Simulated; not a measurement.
# Timings for C4H7GeNO: r²SCAN, CCSD(T) and more

C4H7GeNO (SMILES [GeH3][O]c1cc[nH]c1) has 14 atoms, and is taken here as neutral and with spin multiplicity 1. A run at the CCSD(T)/def2-SVP level (151 basis functions) took 33 s, on 4 threads of an Arm Neoverse V2. Every run below took under a minute.

Neighbour distances include: Ge–O 1.79 Å, C–O 1.35 Å, C–N 1.36 to 1.37 Å, C–C 1.38 to 1.43 Å. Single points, run with an electronic-structure code. Each one ran with 4 threads of an Arm Neoverse V2.
- MP2 (def2-TZVPP, 332 functions; 15 frozen orbitals): 7.5 s; energy −2361.65400 hartree, correlation energy −1.33551 hartree
- CCSD(T) (def2-SVP, 151 functions; 15 frozen orbitals): 33 s; energy −2360.91350 hartree, correlation energy −1.18353 hartree

No ratio is drawn from the two times, since the runs differ in settings.

Another geometry was used too. Neighbour distances include: Ge–O 1.75 Å, C–O 1.36 Å, C–N 1.35 to 1.36 Å, C–C 1.37 to 1.41 Å. Single point, run with an electronic-structure code. Settings: def2-SVP (151 functions); no search from other starts. r²SCAN-D4 took 1.8 s on 4 threads of an Arm Neoverse V2. Result: energy −2362.96461 hartree.

The CCSD(T)/def2-SVP run was launched with `dft run input.yaml --threads 4 --pin off --max-ram 7830MiB --events-out events.jsonl --progress --plain --runs-dir runs`.

Times are wall-clock times, each measured once on a shared host, where other jobs can slow it. The times of the program are those of a development build of December 2026. Unless noted, its times include a search for a lower state from other starts. The results hold for the settings shown, and need not be converged.
